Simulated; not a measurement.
# C2H4FNaSn: results and run times by method

C2H4FNaSn has 9 atoms, and is taken here as neutral and with spin multiplicity 1. A run at the CCSD(T)/def2-SVP level (103 basis functions) finished in 13 s, on 2 threads of an Arm Neoverse V2. Every run below took under a minute.

Neighbour distances include: Na–Sn 2.99 Å, Sn–F 2.15 Å, Sn–C 2.30 Å, Na–F 2.08 Å. Single points, run with an electronic-structure code. Settings: core potential. Each one ran with 2 threads of an Arm Neoverse V2.

| Method | Basis | Energy (hartree) | Correlation energy (hartree) | HOMO–LUMO gap (eV) | Dipole (D) | Wall time | Notes |
| --- | --- | --- | --- | --- | --- | --- | --- |
| PBE0 | def2-TZVPD (241 functions) | −554.88673 | – | 4.73 | 5.39 | 8.7 s | also forces |
| MP2 | def2-TZVPP (231 functions) | −553.90622 | −1.08220 | – | – | 5.7 s | 8 frozen orbitals |
| CCSD(T) | def2-SVP (103 functions) | −553.17726 | −0.63061 | – | – | 13 s | 8 frozen orbitals |

No ratio to PBE0/def2-TZVPD is drawn for MP2/def2-TZVPP or CCSD(T)/def2-SVP, since the runs differ in settings.

The CCSD(T)/def2-SVP run was launched with `dft run input.yaml --threads 2 --pin off --max-ram 4350MiB --events-out events.jsonl --progress --plain --runs-dir runs`.

Each time is the wall time of a single run on a host shared with other jobs, which makes it rough. The program was a development build of December 2026, and later builds may differ in speed. Unless noted, its times include a search for a lower state from other starts. The results hold for the settings shown, and need not be converged.
